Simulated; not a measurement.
# C4H8FNSi2: results and run times by method

C4H8FNSi2 (SMILES Fc1c([SiH3])ccn1[SiH3]) has 16 atoms, and is taken here as neutral and with spin multiplicity 1. A run at the CCSD(T)/def2-SVP level (160 basis functions) took 70 s, on 2 threads of an Intel Xeon at 2.7 GHz. Every run below took under five minutes.

Neighbour distances include: Si–N 1.78 Å, Si–C 1.86 Å, C–F 1.33 Å, C–N 1.37 to 1.40 Å. Single points, computed with an electronic-structure code. Each run used 2 threads of an Intel Xeon at 2.7 GHz.

| Method | Basis | Energy (hartree) | Correlation energy (hartree) | Wall time | Notes |
| --- | --- | --- | --- | --- | --- |
| MP2 | def2-TZVPP (382 functions) | −889.35081 | −1.32971 | 26 s | 16 frozen orbitals |
| CCSD(T) | def2-SVP (160 functions) | −888.63094 | −1.17029 | 70 s | 16 frozen orbitals |

No ratio is drawn from the two times, since the runs differ in settings.

Another geometry was used too. Neighbour distances include: Si–N 1.75 Å, Si–C 1.87 Å, C–F 1.34 Å, C–N 1.36 to 1.38 Å. Single point, computed with an electronic-structure code. Settings: def2-SVP (160 functions); no search from other starts. r²SCAN-D4 took 4.2 s on 2 threads of an Intel Xeon at 2.7 GHz. Result: energy −890.18074 hartree.

The CCSD(T)/def2-SVP run was launched with `dft run input.yaml --threads 2 --pin off --max-ram 5220MiB --events-out events.jsonl --progress --plain --runs-dir runs`.

Times are wall-clock times, each measured once on a host shared with other jobs, which makes it rough. The program was a development build of December 2026, and later builds may differ in speed. Unless noted, its times include a search for a lower state from other starts. The results hold for the settings shown, and need not be converged.
